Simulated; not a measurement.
Timings for Zn31O32: PBEsol and HSE06

The system is a supercell of composition Zn31O32 with a charge of −2 per cell. A run at the HSE06 level (63 atoms, 1×1×1 shifted k mesh) took 22 s, on one NVIDIA GB300 GPU and 8 threads of an Arm Neoverse V2. Every run below took under a minute.

Cell: 63 atoms, edges of 8.530 Å, angles of 90°, 9.85 Å³ per atom. Single point with forces, populations and analysis of states, run with an electronic-structure code. Settings: plane waves to 420 eV with PAW; a 1×1×1 shifted k mesh; no spin polarisation; symmetry off. HSE06 took 22 s on one NVIDIA GB300 GPU and 8 threads of an Arm Neoverse V2. Result: gap 4.09 eV, largest force 0.030 eV/Å.

Another structure of this composition, at the start: 63 atoms, edges of 9.097 Å, angles of 90°, 11.95 Å³ per atom. Relaxation of the atoms, computed with an electronic-structure code. Further output: populations. Settings: plane waves to 420 eV with PAW; a 1×1×1 shifted k mesh; no spin polarisation; symmetry off. PBEsol took 3.5 s on one NVIDIA GB200 GPU and 8 threads of an Arm Neoverse V2. Result: gap 1.74 eV.

The HSE06 run was launched with:
    dft run in.yaml --threads 8 --pin off --max-ram 118750MiB --runs-dir r --events-out ev --progress --plain --backend cuda --devices 0,

Each time is the wall time of a single run on a shared host, where other jobs can slow it. Other jobs may have used the GPU too. The program was a development build of December 2026, and later builds may differ in speed. Gaps lie between the cell's highest filled and lowest empty level on the k mesh. The 1×1×1 mesh is coarse, and a denser one would cost more. The results hold for the settings shown, and need not be converged.
